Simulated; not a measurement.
What PBE and CCSDT(Q) cost for BPHS

BPHS has 4 atoms, and is taken here as neutral and with spin multiplicity 4, which need not be its ground state. A run at the CCSDT(Q)/cc-pVDZ level (55 basis functions) needed 87 s, on 1 thread of an Arm Neoverse V1.

Neighbour distances: P–S 1.97 Å, B–P 1.84 Å, B–H 1.19 Å. Single points, computed with an electronic-structure code. Settings: cc-pVDZ (55 functions); unrestricted. Each one ran with 1 thread of an Arm Neoverse V1.

Method    Energy (hartree)  Correlation energy (hartree)  Wall time  Notes
PBE       −764.51361        –                             1.8 s
r²SCAN    −764.81712        –                             4.2 s
HF        −763.45020        –                             1.0 s
B3LYP     −764.91526        –                             2.5 s
HSE06     −764.56143        –                             3.0 s
ωB97M-V   −764.81553        –                             12 s
B2PLYP    −764.57436        –                             3.6 s      11 frozen orbitals
MP2       −763.72223        −0.27203                      0.90 s     11 frozen orbitals
RPA@PBE   −763.93094        −0.51646                      2.2 s      11 frozen orbitals
CCSD(T)   −763.77936        −0.32916                      7.0 s      11 frozen orbitals
BCCD(T)   −763.77984        −0.32963                      8.0 s      11 frozen orbitals
CCSDT(Q)  −763.78281        −0.33260                      87 s       11 frozen orbitals

No ratio to PBE is drawn for the higher levels, because of searches for a lower state. CCSDT(Q) lies 3.45 millihartree below CCSD(T). The T1 diagnostic reaches 0.051, so coupled cluster is less dependable here than usual.

The CCSDT(Q) run was launched with:
    dft run in.yaml --threads 1 --pin off --events-out ev --progress --plain --max-ram 2393MiB

Each time is the wall time of a single run on a host shared with other jobs, which makes it rough. The program was a development build of December 2026, and later builds may differ in speed. Unless noted, its times include a search for a lower state from other starts. The results hold for the settings shown, and need not be converged.
